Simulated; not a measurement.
# How long does CCSD(T) take for CH4AlBCl?

CH4AlBCl has 8 atoms, and is taken here with a charge of +1 and with spin multiplicity 1. A run at the CCSD(T)/def2-TZVP level (160 basis functions) finished in 18 s, on 2 threads of an Intel Xeon Platinum 8259CL (Cascade Lake). Every run below took under a minute.

Neighbour distances include: Al–Cl 2.34 Å, B–Cl 1.90 Å, Al–C 1.94 Å, Al–B 2.51 Å. Single points, computed with an electronic-structure code. Hardware for each run: 2 threads of an Intel Xeon Platinum 8259CL (Cascade Lake).

| Method | Basis | Energy (hartree) | Correlation energy (hartree) | HOMO–LUMO gap (eV) | Wall time | Notes |
| --- | --- | --- | --- | --- | --- | --- |
| PBE0 | def2-TZVPD (199 functions) | −767.44664 | – | 6.99 | 8.7 s | also forces |
| CCSD(T) | def2-TZVP (160 functions) | −766.70069 | −0.57126 | – | 18 s | 12 frozen orbitals |

No ratio is drawn from the two times, since the runs differ in settings.

Another geometry was used too. Neighbour distances include: Al–Cl 2.22 Å, B–Cl 1.74 Å, Al–C 1.99 Å, Al–B 2.54 Å. Single point, run with an electronic-structure code. Settings: def2-SVP (84 functions); no search from other starts. r²SCAN-D4 took 1.6 s on 2 threads of an Intel Xeon Platinum 8259CL (Cascade Lake). Result: energy −767.37172 hartree, HOMO–LUMO gap 4.97 eV.

The CCSD(T)/def2-TZVP run was launched with `dft run input.yaml --threads 2 --pin off --max-ram 4350MiB --events-out events.jsonl --progress --plain --runs-dir runs`.

Times are wall-clock times, each measured once on a shared host, where other jobs can slow it. The program was a development build of December 2026, and later builds may differ in speed. Unless noted, its times include a search for a lower state from other starts. Results belong to these settings; their convergence is not shown here.
